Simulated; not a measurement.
# How long does CCSD(T) take for AsPH?

AsPH has 3 atoms, and is taken here with a charge of +1 and with spin multiplicity 1. A run at the CCSD(T)/def2-QZVPP level (189 basis functions) needed 31 s, on 1 thread of an Arm Neoverse V1. Every run below took under five minutes.

Neighbour distances: As–P 2.11 Å, P–H 1.43 Å. Single points, computed with an electronic-structure code. Settings: def2-QZVPP (189 functions). Each run used 1 thread of an Arm Neoverse V1.

| Method | Energy (hartree) | Correlation energy (hartree) | Wall time | Notes |
| --- | --- | --- | --- | --- |
| BLYP | −2577.62029 | – | 18 s | unrestricted |
| PBE | −2577.06522 | – | 18 s | unrestricted |
| B97M-V | −2577.04379 | – | 76 s | unrestricted |
| r²SCAN | −2577.50784 | – | 43 s | unrestricted |
| HF | −2575.26589 | – | 72 s | unrestricted |
| B3LYP | −2577.61227 | – | 17 s | unrestricted |
| PBE0 | −2577.14255 | – | 26 s | unrestricted |
| ωB97M-V | −2577.39809 | – | 76 s | unrestricted |
| B2PLYP | −2577.01881 | – | 99 s | 19 frozen orbitals; unrestricted |
| CCSD(T) | −2575.56851 | −0.31141 | 31 s | 19 frozen orbitals |

No ratio to PBE is drawn for the higher levels, because of different settings or searches for a lower state. ⟨S²⟩ of the unrestricted determinant reaches 0.90, against 0.00 for a pure spin state. The T1 diagnostic reaches 0.046, so coupled cluster is less dependable here than usual.

The CCSD(T) run was launched with `dft run in.yaml --threads 1 --pin off --events-out ev --progress --plain --max-ram 2393MiB`.

Each time is the wall time of a single run on a host shared with other jobs, which makes it rough. The times of the program are those of a development build of December 2026. Unless noted, its times include a search for a lower state from other starts. Results belong to these settings; their convergence is not shown here.
